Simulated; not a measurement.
CH2Sn at 3 levels of theory: results, times and hardware

CH2Sn (SMILES [CH]#[SnH]) has 4 atoms, and is taken here as neutral and with spin multiplicity 1. A run at the CCSD(T)/def2-TZVPP level (109 basis functions) finished in 24 s, on 1 thread of an Arm Neoverse V1. Every run below took under a minute.

Neighbour distances: Sn–C 1.94 Å, Sn–H 1.75 Å, C–H 1.09 Å. Single points, run with an electronic-structure code. Hardware for each run: 1 thread of an Arm Neoverse V1.

Method     Basis                    Energy (hartree)  Wall time  Notes
r²SCAN-D4  def2-SVP (50 functions)  −253.46024        1.2 s      no search from other starts; core potential
HF         STO-3G (34 functions)    −6001.63327       0.48 s

No ratio is drawn from the two times, since the runs differ in settings.

Another geometry was used too. Neighbour distances: Sn–C 1.90 Å, Sn–H 1.70 Å, C–H 1.09 Å. Single point, run with an electronic-structure code. Settings: def2-TZVPP (109 functions); core potential. CCSD(T) (5 frozen orbitals) took 24 s on 1 thread of an Arm Neoverse V1. Result: energy −252.74564 hartree, correlation energy −0.52671 hartree.

The T1 diagnostic reaches 0.052, so coupled cluster is less dependable here than usual.

The CCSD(T)/def2-TZVPP run was launched with:
    dft run input.yaml --threads 1 --pin off --max-ram 2610MiB --events-out events.jsonl --progress --plain --runs-dir runs

Each time is the wall time of a single run on a host shared with other jobs, which makes it rough. The program was a development build of December 2026, and later builds may differ in speed. Unless noted, its times include a search for a lower state from other starts. Results belong to these settings; their convergence is not shown here.
